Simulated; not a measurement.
# Ga48N47H: results and run times by method

The system is a supercell of composition Ga48N47H with a charge of +1 per cell. A run at the HSE06 level (96 atoms, 1×1×1 shifted k mesh) needed 89 s, on one NVIDIA H100 GPU and 4 threads of an AMD EPYC 7R13 (Zen 3), building on an earlier run.

Cell: 96 atoms, edges of 11.150, 11.150 and 10.487 Å, angles of 90°, 90° and 120°, 11.76 Å³ per atom. Single points with forces, computed with an electronic-structure code. Settings: a 1×1×1 shifted k mesh; spin-polarised; total moment held. Hardware for each run: one NVIDIA H100 GPU and 4 threads of an AMD EPYC 7R13 (Zen 3).

| Method | Basis | Gap (eV) | Largest force (eV/Å) | Net moment (μB) | Wall time | Notes |
| --- | --- | --- | --- | --- | --- | --- |
| PBE | PAW (an earlier set), 420 eV | 0.62 | 0.006 | 1.00 | 2.6 s | started from an earlier run |
| r²SCAN | PAW (an earlier set), 500 eV | 1.05 | 0.235 | 1.00 | 5.0 s |  |
| HSE06 | PAW (an earlier set), 420 eV | 1.49 | 0.339 | 1.00 | 89 s | started from an earlier run; also populations, field gradients and analysis of states |

No ratio to PBE is drawn for r²SCAN or HSE06, since the runs differ in settings. The gap is 0.87 eV wider with HSE06 than with PBE.

Times are wall-clock times, each measured once on a shared host, where other jobs can slow it. Other jobs may have used the GPU too. The times of the program are those of a development build of December 2026. With spin, its times can include a search for a lower state. Gaps lie between the cell's highest filled and lowest empty level on the k mesh. The results hold for the settings shown, and need not be converged.
